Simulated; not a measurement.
# Timings for C18H12: LDA, CCSD(T) and more

C18H12 (SMILES c1ccc2cc3c(ccc4ccccc43)cc2c1) has 30 atoms, and is taken here as neutral and with spin multiplicity 1. A run at the CCSD(T)/def2-SVP level (312 basis functions) took 12 s, on one NVIDIA H100 GPU and 10 threads of an AMD EPYC 7R13 (Zen 3).

Neighbour distances: C–C 1.35 to 1.45 Å, C–H 1.08 to 1.09 Å. Single points, computed with an electronic-structure code. Each one ran with one NVIDIA H100 GPU and 10 threads of an AMD EPYC 7R13 (Zen 3).

| Method | Basis | Energy (hartree) | Correlation energy (hartree) | HOMO–LUMO gap (eV) | Dipole (D) | Wall time | Notes |
| --- | --- | --- | --- | --- | --- | --- | --- |
| LDA | def2-TZVPP (726 functions) | −687.08420 | – | 2.55 | – | 2.7 s |  |
| BLYP-D4 | def2-TZVPP (726 functions) | −693.22130 | – | 2.56 | – | 2.7 s |  |
| B97M-V | def2-TZVPP (726 functions) | −693.48898 | – | 2.80 | – | 4.0 s |  |
| r²SCAN-D4 | def2-TZVPP (726 functions) | −693.04073 | – | 2.76 | 0.05 | 3.6 s | also forces |
| HF | def2-TZVPD (774 functions) | −688.88460 | – | – | – | 3.7 s |  |
| HSE06-D4 | def2-TZVPP (726 functions) | −692.59111 | – | 3.35 | – | 3.2 s |  |
| PBE0-D4 | def2-TZVPP (726 functions) | −692.63174 | – | 4.07 | – | 3.0 s |  |
| ωB97X-V | def2-TZVPP (726 functions) | −693.22250 | – | 7.76 | – | 4.2 s |  |
| PBE-QIDH | def2-TZVPP (726 functions) | −692.47650 | – | – | – | 4.9 s | 18 frozen orbitals |
| MP2 | def2-TZVPP (726 functions) | −691.68790 | −2.80019 | – | – | 3.8 s | 18 frozen orbitals |
| RPA@PBE | def2-TZVPP (726 functions) | −693.09320 | −4.35654 | – | – | 5.5 s | 18 frozen orbitals |
| CCSD(T) | def2-SVP (312 functions) | −690.65023 | −2.50211 | – | – | 12 s | 18 frozen orbitals |

No ratio to LDA/def2-TZVPP is drawn for the higher levels, because of different settings or a GPU on a shared host.

The CCSD(T)/def2-SVP run was launched with `dft run in.yaml --threads 10 --pin off --events-out ev --progress --plain --max-ram 110592MiB --backend cuda --devices 0, --max-vram 75GiB`.

Each time is the wall time of a single run on a host shared with other jobs, which makes it rough. The times of the program are those of a development build of December 2026. Unless noted, its times include a search for a lower state from other starts. Results belong to these settings; their convergence is not shown here.
